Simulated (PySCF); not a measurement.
# Timings for C4H9FOSi: KT2 and PBE0

C4H9FOSi (SMILES COC1[SiH2]CC1F) has 16 atoms, and is taken here as neutral and with spin multiplicity 1. An NMR calculation at the PBE0/pcSseg-1 level (171 basis functions) finished in 28 s in PySCF, on 1 thread of an Arm Neoverse V1. Every run below took under a minute.

Neighbour distances include: Si–C 1.91 to 1.93 Å, C–F 1.38 Å, C–O 1.41 Å, C–C 1.53 to 1.55 Å. NMR calculations, computed with PySCF 2.14.0 (with in-house routines). Settings: density fitting. Hardware for each run: 1 thread of an Arm Neoverse V1.

| Method | Basis | Mean C shielding (ppm) | Mean H shielding (ppm) | HOMO–LUMO gap (eV) | Wall time | Notes |
| --- | --- | --- | --- | --- | --- | --- |
| KT2 | def2-SVPD (222 functions) | 131.3 | 27.90 | 5.19 | 48 s |  |
| PBE0 | pcSseg-1 (171 functions) | 121.5 | 28.05 | 7.45 | 28 s | also field gradients and fields on a grid |

No cost ratio is given, since the runs differ in settings.

Each time is the wall time of a single run on a shared host, where other jobs can slow it. Results belong to these settings; their convergence is not shown here.
